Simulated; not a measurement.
The cost of calculations on Ga33As31

The system is a supercell of composition Ga33As31 with a charge of −1 per cell. A run at the HSE06 level (64 atoms, 1×1×1 shifted k mesh) needed 2.2 min, on one NVIDIA GB300 GPU and 8 threads of an Arm Neoverse V2. Every run below took under five minutes.

Cell: 64 atoms, edges of 11.320 Å, angles of 90°, 22.67 Å³ per atom. Single points with forces, populations and analysis of states, computed with an electronic-structure code. Settings: a 1×1×1 shifted k mesh; spin-polarised; symmetry off. Each run used one NVIDIA GB300 GPU and 8 threads of an Arm Neoverse V2.

Method  Basis        Gap (eV)  Largest force (eV/Å)  Net moment (μB)  Wall time
r²SCAN  PAW, 500 eV  0.30      0.107                 1.00             16 s
HSE06   PAW, 420 eV  –         0.262                 –                2.2 min

No ratio is drawn from the two times, since the runs differ in settings. At one k point in this cell, the results of HSE06 may be off.

The HSE06 run was launched with:
    dft run in.yaml --threads 8 --pin off --max-ram 118750MiB --runs-dir r --events-out ev --progress --plain --backend cuda --devices 0,

Times are wall-clock times, each measured once on a host shared with other jobs, which makes it rough. Other jobs may have used the GPU too. The times of the program are those of a development build of December 2026. With spin, its times can include a search for a lower state. Gaps lie between the cell's highest filled and lowest empty level on the k mesh. The results hold for the settings shown, and need not be converged.
